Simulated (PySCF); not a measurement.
# What LDA and ωB97X cost for C3H7BBrO2

C3H7BBrO2 (SMILES OB(O)C1CC1.[Br-]) has 14 atoms, and is taken here with a charge of −1 and with spin multiplicity 1. A run at the ωB97X-D3(BJ)/ma-def2-SVP level (179 basis functions) finished in 6.3 s in PySCF, on 1 thread of an AMD EPYC 9R45 (Zen 5). Every run below took under a minute.

Neighbour distances include: B–O 1.36 Å, C–C 1.49 to 1.51 Å, B–C 1.58 Å, O–H 0.98 Å. No bond of normal length joins C3H7BO2 and Br, which come within 2.32 Å. Single points, computed with PySCF 2.14.0 (with in-house routines). Settings: density fitting. Hardware for each run: 1 thread of an AMD EPYC 9R45 (Zen 5).
- LDA (pcseg-1, 146 functions): 8.0 s; energy −2861.86825 hartree, HOMO–LUMO gap 4.29 eV
- BLYP-D3(BJ) (cc-pVDZ, 146 functions): 11 s; energy −2868.09297 hartree, HOMO–LUMO gap 4.34 eV
- ωB97X-D3(BJ) (ma-def2-SVP, 179 functions): 6.3 s; energy −2867.71659 hartree, HOMO–LUMO gap 8.77 eV

No ratio to LDA/pcseg-1 is drawn for ωB97X-D3(BJ)/ma-def2-SVP, since the runs differ in settings.

Each time is the wall time of a single run on a shared host, where other jobs can slow it. Results belong to these settings; their convergence is not shown here.
